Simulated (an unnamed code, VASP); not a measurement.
# NaLaO2 at 6 levels of theory: results, times and hardware

The system is a crystal of composition NaLaO2. A run at the HSE06 level (4 atoms, 6×6×4 k mesh) finished in 95 s in the unnamed code, on 2 threads of an Arm Neoverse V1.

Cell: 4 atoms, space group P4/mmm, edges of 3.606, 3.606 and 4.699 Å, angles of 90°, 15.27 Å³ per atom. Single points with forces and stress, computed with the unnamed code. Settings: a 6×6×4 k mesh; no spin polarisation.

| Method | Basis | Gap (eV) | Pressure (GPa) | Wall time | Hardware | Notes |
| --- | --- | --- | --- | --- | --- | --- |
| PBE | PAW, 420 eV | 1.39 | 1.8 | 1.6 s | 4 threads, Arm Neoverse N1 |  |
| r²SCAN | PAW, 500 eV | 1.73 | 0.0 | 3.9 s | 2 threads, Arm Neoverse V1 |  |
| HF | PAW, 420 eV | 10.30 | 4.2 | 1.9 min | 2 threads, Arm Neoverse V1 | also bands on a path and fields on a grid |
| HSE06 | PAW, 420 eV | 2.59 | −0.6 | 95 s | 2 threads, Arm Neoverse V1 | also bands on a path and fields on a grid |
| PBE0 | PAW, 420 eV | 3.34 | −0.5 | 92 s | 2 threads, Arm Neoverse V1 | also bands on a path |

With matching settings and hardware, HSE06 took about 0.85 times as long as HF. A ratio under one can come from fewer iterations or a quieter host. No ratio to HF is drawn for PBE0, since the runs differ in settings. The gap is 1.20 eV wider with HSE06 than with PBE.

The starting cell is the same as above. Relaxation of cell and atoms, run with VASP 6.6.1. Settings: plane waves to 600 eV with PAW (La, Na_pv, O); a 4×4×4 k mesh; no spin polarisation. HSE06 result: relaxed volume 15.18 Å³/atom, gap 2.59 eV.

HSE06 includes a first relaxation with PBE.

Starting cell: 4 atoms, space group P4/mmm, edges of 3.633, 3.633 and 4.715 Å, angles of 90°, 15.56 Å³ per atom. Relaxations of cell and atoms, run with the unnamed code. Settings: a 6×6×6 k mesh; no spin polarisation. Hardware for each run: 2 threads of an Arm Neoverse V1.

| Method | Basis | Relaxed volume (Å³/atom) | Gap (eV) | Wall time |
| --- | --- | --- | --- | --- |
| LDA | PAW, 420 eV | 14.55 | 1.10 | 11 s |
| r²SCAN | PAW, 500 eV | 15.27 | 1.73 | 19 s |

No cost ratio is given, since the runs differ in settings.

The HSE06 (unnamed code) run was launched with `dft run input.yaml --threads 2 --pin off --max-ram 2211MiB --backend cpu --events-out ev --progress --plain --runs-dir out`.

Times are wall-clock times, each measured once on a shared host, where other jobs can slow it. The times of the unnamed code are those of a development build of December 2026. Gaps are read on the k mesh, which can miss the band edges. Results belong to these settings; their convergence is not shown here.
